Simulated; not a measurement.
# CH4N2Si at 11 levels of theory: results, times and hardware

CH4N2Si (SMILES N[SiH]1C=N1) has 8 atoms, and is taken here as neutral and with spin multiplicity 1. A run at the CCSD(T)/def2-TZVPP level (191 basis functions) took 54 s, on 2 threads of an Arm Neoverse V1.

Neighbour distances include: Si–N 1.69 to 1.77 Å, Si–C 1.76 Å, C–N 1.29 Å, Si–H 1.47 Å. Single points, computed with an electronic-structure code. Hardware for each run: 2 threads of an Arm Neoverse V1.

| Method | Basis | Energy (hartree) | Correlation energy (hartree) | HOMO–LUMO gap (eV) | Dipole (D) | Wall time | Notes |
| --- | --- | --- | --- | --- | --- | --- | --- |
| LDA | def2-TZVPP (191 functions) | −437.13453 | – | 3.00 | – | 1.2 s |  |
| revPBE-D4 | def2-TZVPP (191 functions) | −439.46819 | – | 3.16 | – | 2.0 s |  |
| B97M-V | def2-TZVPP (191 functions) | −439.46445 | – | 3.77 | – | 7.5 s |  |
| r²SCAN-D4 | def2-TZVPP (191 functions) | −439.44520 | – | 3.56 | 2.61 | 4.3 s | also forces |
| BHLYP-D4 | def2-TZVPP (191 functions) | −439.47103 | – | 7.99 | – | 2.7 s |  |
| HSE06-D4 | def2-TZVPP (191 functions) | −439.24646 | – | 4.76 | – | 2.9 s |  |
| PBE0-D4 | def2-TZVPP (191 functions) | −439.26100 | – | 5.55 | – | 2.8 s |  |
| B2PLYP | def2-TZVPP (191 functions) | −439.31642 | – | – | – | 5.0 s | 8 frozen orbitals |
| MP2 | def2-QZVPP (361 functions) | −438.81906 | −0.72551 | – | – | 18 s | 8 frozen orbitals |
| RPA@PBE | def2-TZVPP (191 functions) | −439.12797 | −1.09705 | – | – | 5.5 s | 8 frozen orbitals |
| CCSD(T) | def2-TZVPP (191 functions) | −438.81071 | −0.73382 | – | – | 54 s | 8 frozen orbitals |

On like hardware and at like settings, B2PLYP/def2-TZVPP took about 4.2 times as long as LDA/def2-TZVPP, RPA@PBE/def2-TZVPP about 4.6 times and CCSD(T)/def2-TZVPP about 45 times. No ratio to LDA/def2-TZVPP is drawn for r²SCAN-D4/def2-TZVPP or MP2/def2-QZVPP, since the runs differ in settings.

The CCSD(T)/def2-TZVPP run was launched with `dft run in.yaml --threads 2 --pin off --events-out ev --progress --plain --max-ram 4352MiB`.

Each time is the wall time of a single run on a host shared with other jobs, which makes it rough. The times of the program are those of a development build of December 2026. Unless noted, its times include a search for a lower state from other starts. The results hold for the settings shown, and need not be converged.
